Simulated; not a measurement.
# How long does RPA@PBE take for GaAsH?

GaAsH has 3 atoms, and is taken here with a charge of +1 and with spin multiplicity 1. A run at the RPA@PBE/cc-pVTZ level (100 basis functions) needed 25 s, on 1 thread of an AMD EPYC 7R13 (Zen 3). Every run below took under five minutes.

Neighbour distances: Ga–As 2.56 Å, As–H 1.54 Å. Single points, computed with an electronic-structure code. Settings: cc-pVTZ (100 functions); unrestricted. Each run used 1 thread of an AMD EPYC 7R13 (Zen 3).

| Method | Energy (hartree) | Correlation energy (hartree) | Wall time | Notes |
| --- | --- | --- | --- | --- |
| PBE | −4160.47115 | – | 17 s |  |
| r²SCAN | −4161.07360 | – | 43 s |  |
| HF | −4157.85837 | – | 14 s |  |
| B3LYP | −4161.19616 | – | 17 s |  |
| PBE0 | −4160.57428 | – | 19 s |  |
| ωB97M-V | −4160.87072 | – | 60 s |  |
| B2PLYP | −4160.27598 | – | 26 s | 28 frozen orbitals |
| RPA@PBE | −4158.11306 | −0.29533 | 25 s | 28 frozen orbitals |

No ratio to PBE is drawn for the higher levels, because of searches for a lower state. ⟨S²⟩ of the unrestricted determinant reaches 1.07, against 0.00 for a pure spin state.

The RPA@PBE run was launched with `dft run in.yaml --threads 1 --pin off --events-out ev --progress --plain --max-ram 3968MiB --backend cpu`.

Each time is the wall time of a single run on a shared host, where other jobs can slow it. The program was a development build of December 2026, and later builds may differ in speed. Unless noted, its times include a search for a lower state from other starts. The results hold for the settings shown, and need not be converged.
